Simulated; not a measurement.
# GeSiNH: results and run times by method

GeSiNH has 4 atoms, and is taken here with a charge of +1 and with spin multiplicity 4, which need not be its ground state. A run at the CCSDT(Q)/cc-pVDZ level (64 basis functions) needed 4.3 min, on 1 thread of an Arm Neoverse V1.

Neighbour distances: Ge–N 1.71 Å, Si–N 1.64 Å, Si–H 1.50 Å. Single points, computed with an electronic-structure code. Hardware for each run: 1 thread of an Arm Neoverse V1.

| Method | Basis | Energy (hartree) | Correlation energy (hartree) | Wall time | Notes |
| --- | --- | --- | --- | --- | --- |
| PBE | cc-pVDZ (64 functions) | −2420.84950 | – | 9.0 s | unrestricted |
| r²SCAN | cc-pVDZ (64 functions) | −2421.30269 | – | 24 s | unrestricted; also forces |
| HF | cc-pVDZ (64 functions) | −2418.91173 | – | 18 s | unrestricted |
| B3LYP | cc-pVDZ (64 functions) | −2421.43129 | – | 10 s | unrestricted |
| BHLYP | cc-pVDZ (64 functions) | −2421.31910 | – | 9.5 s | unrestricted |
| CAM-B3LYP | cc-pVDZ (64 functions) | −2421.45765 | – | 12 s | unrestricted |
| B2PLYP | cc-pVDZ (64 functions) | −2420.77063 | – | 18 s | 20 frozen orbitals; unrestricted |
| MP2 | cc-pVDZ (64 functions) | −2419.16994 | −0.25822 | 18 s | 15 frozen orbitals; unrestricted |
| RPA@PBE | cc-pVDZ (64 functions) | −2419.34193 | −0.50358 | 13 s | 20 frozen orbitals; unrestricted |
| CCSD(T) | cc-pVDZ (64 functions) | −2419.21094 | −0.32378 | 55 s | 20 frozen orbitals; restricted open-shell; also forces |
| CCSDT | STO-3G (33 functions) | −2391.53517 | −0.14457 | 12 s | 20 frozen orbitals; unrestricted; density fitting |
| CCSDT(Q) | cc-pVDZ (64 functions) | −2419.21682 | −0.32096 | 4.3 min | 20 frozen orbitals; unrestricted |

No ratio to PBE/cc-pVDZ is drawn for the higher levels, because of different settings or searches for a lower state. Some correlated runs don't start from the lowest Hartree–Fock determinant. ⟨S²⟩ of the unrestricted determinant reaches 4.68, against 3.75 for a pure spin state. The T1 diagnostic reaches 0.090, so coupled cluster is less dependable here than usual.

The CCSDT(Q)/cc-pVDZ run was launched with `dft run in.yaml --threads 1 --pin off --events-out ev --progress --plain --max-ram 2393MiB`.

Each time is the wall time of a single run on a host shared with other jobs, which makes it rough. The program was a development build of December 2026, and later builds may differ in speed. Unless noted, its times include a search for a lower state from other starts. Results belong to these settings; their convergence is not shown here.
